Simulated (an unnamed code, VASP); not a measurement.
# Timings for Mo17ZnS35: PBE, PBE0 and more

The system is a supercell of composition Mo17ZnS35. A run at the PBE0 level (53 atoms, 1×1×1 k mesh) needed 9.4 min in VASP, on one NVIDIA H100 GPU and 4 MPI ranks on an AMD EPYC 7R13 (Zen 3).

Cell: 53 atoms, edges of 9.367, 9.367 and 12.083 Å, angles of 90°, 90° and 120°, 17.32 Å³ per atom. Single points with forces and stress, run with VASP 6.6.1. Settings: plane waves to 400 eV with PAW (Mo_sv, S, Zn); a 1×1×1 k mesh; no spin polarisation.
- PBE: 4.7 min with 1 MPI rank on an AMD EPYC (Zen 5); pressure 8.5 GPa, largest force 0.045 eV/Å
- PBE0 (PRECFOCK = Fast): 9.4 min on one NVIDIA H100 GPU and 4 MPI ranks on an AMD EPYC 7R13 (Zen 3); gap 1.60 eV, pressure 3.5 GPa, largest force 0.686 eV/Å

No cost ratio is given, since the runs differ in hardware and settings. The time of PBE0 includes a first step with PBE, which took 2.8 min. A busy host probably lengthened the run of PBE0.

Cell: 53 atoms, edges of 9.367, 9.367 and 12.083 Å, angles of 90°, 90° and 120°, 17.32 Å³ per atom. Its atoms' positions may differ from those above. Single points with forces, run with the unnamed code. Settings: no spin polarisation. Each one ran with one NVIDIA H100 GPU and 2 threads of an AMD EPYC 7R13 (Zen 3).
- PBE (plane waves to 420 eV with PAW (an earlier set); 2×2×2 shifted mesh): gap 0.46 eV, largest force 0.655 eV/Å
- r²SCAN (plane waves to 500 eV with PAW (an earlier set); 1×1×1 shifted mesh): gap 0.76 eV, largest force 0.247 eV/Å

Each step of the PBE0 run was launched with `mpirun -np 4 vasp_gam > vasp.out`.

Each time is the wall time of a single run on a shared host, where other jobs can slow it. Other jobs may have used the GPU too. The unnamed code was a development build of December 2026. Gaps lie between the cell's highest filled and lowest empty level on the k mesh. The 1×1×1 mesh is coarse, and a denser one would cost more. Results belong to these settings; their convergence is not shown here.
